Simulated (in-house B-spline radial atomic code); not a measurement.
[The picture that belongs here is missing.]

U⁹⁺ (Z = 92, 83 electrons); electrons: [Xe] 4f13 5d10 6s2 6p3 9d1 (4f5/2: 6, 4f7/2: 7, 6p1/2: 2, 6p3/2: 1, 9d5/2: 1). The calculation used an in-house B-spline radial code at this level: Dirac-Hartree-Fock, average of configuration, Fermi nucleus, basis-set limit.

```
Z = 92
electrons = 83.0
configuration = 1s2 2s2 2p6 3s2 3p6 3d10 4s2 4p6 4d10 4f-6 4f+7 5s2 5p6 5d10 6s2 6p-2 6p+1 9d+1
hamiltonian = dirac
method = hf
spin_polarised = False
nucleus = fermi
rms_radius = 5.8571
mass_number = 238
atomic_mass = 238.050786936
speed_of_light = 137.035999084
```

The plot shows the electron density ρ(r) on a logarithmic scale.

> What does the plot show?

The density falls from 4.3×10⁶ electrons/bohr³ at the inner end (r = 0.00022 bohr) to 0.001 at r = 2.91 bohr, a common measure of the size of an atom or ion. The highest occupied orbital, 9d5/2 (⟨r⟩ = 6.78 bohr, −29.1 eV), is also the most diffuse and sets the fall-off far out: over the last part drawn ln ρ falls by 1.3 per bohr, against 2√(−2ε) = 2.9 for the pure exponential. The steps in the slope mark the shells; the radial density has its minima at 0.018, 0.074 and 0.21 bohr.

Run time: the calculation behind this took 1.7 s (wall time) on one thread (processor not recorded).
